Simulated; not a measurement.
Timings for Ge5Si5: PBE, B3LYP and more

Ge5Si5 has 10 atoms, and is taken here with a charge of +1 and with spin multiplicity 2. A run at the B3LYP-D4/def2-SVP level (250 basis functions) finished in 80 s, on 4 threads of an Arm Neoverse V1, building on an earlier run. Every run below took under five minutes.

Neighbour distances: Ge–Ge 2.51 to 2.94 Å, Ge–Si 2.42 to 2.79 Å, Si–Si 2.45 to 2.55 Å. Single points, run with an electronic-structure code. Settings: def2-SVP (250 functions); unrestricted; no search from other starts. Hardware for each run: 4 threads of an Arm Neoverse V1.

Method    Energy (hartree)  Wall time  Notes
PBE-D4    −11828.39313      48 s       started from an earlier run
B3LYP-D4  −11830.91242      80 s       started from an earlier run
PBE0-D4   −11828.73480      82 s

No ratio to PBE-D4 is drawn for B3LYP-D4 or PBE0-D4, because of different settings or a start from an earlier run.

The B3LYP-D4 run was launched with:
    dft run in.yaml --threads 4 --pin off --events-out ev --progress --plain --max-ram 6963MiB

Times are wall-clock times, each measured once on a shared host, where other jobs can slow it. The times of the program are those of a development build of December 2026. The results hold for the settings shown, and need not be converged.
